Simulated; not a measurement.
# The cost of calculations on Ti2F2

Ti2F2 has 4 atoms, and is taken here with a charge of −1 and with spin multiplicity 2. A run at the PBE0-D4/def2-TZVPD level (176 basis functions) needed 10 s, on 4 threads of an Arm Neoverse V1, building on an earlier run. Every run below took under a minute.

Neighbour distances: Ti–Ti 1.97 Å, Ti–F 1.98 Å. Single points, run with an electronic-structure code. Settings: def2-TZVPD (176 functions); unrestricted; no search from other starts; started from an earlier run. Each run used 4 threads of an Arm Neoverse V1.
- PBE-D4: 11 s; energy −1898.15063 hartree
- r²SCAN-D4: 27 s; energy −1898.61949 hartree
- PBE0-D4: 10 s; energy −1898.14578 hartree

No ratio to PBE-D4 is drawn for r²SCAN-D4 or PBE0-D4, because of a start from an earlier run. The highest filled level lies above zero in at least one run, where the extra charge is then held only by the finite basis. ⟨S²⟩ of the unrestricted determinant reaches 1.57, against 0.75 for a pure spin state.

The PBE0-D4 run was launched with `dft run in.yaml --threads 4 --pin off --events-out ev --progress --plain --max-ram 3916MiB`.

Times are wall-clock times, each measured once on a host shared with other jobs, which makes it rough. The times of the program are those of a development build of December 2026. The results hold for the settings shown, and need not be converged.
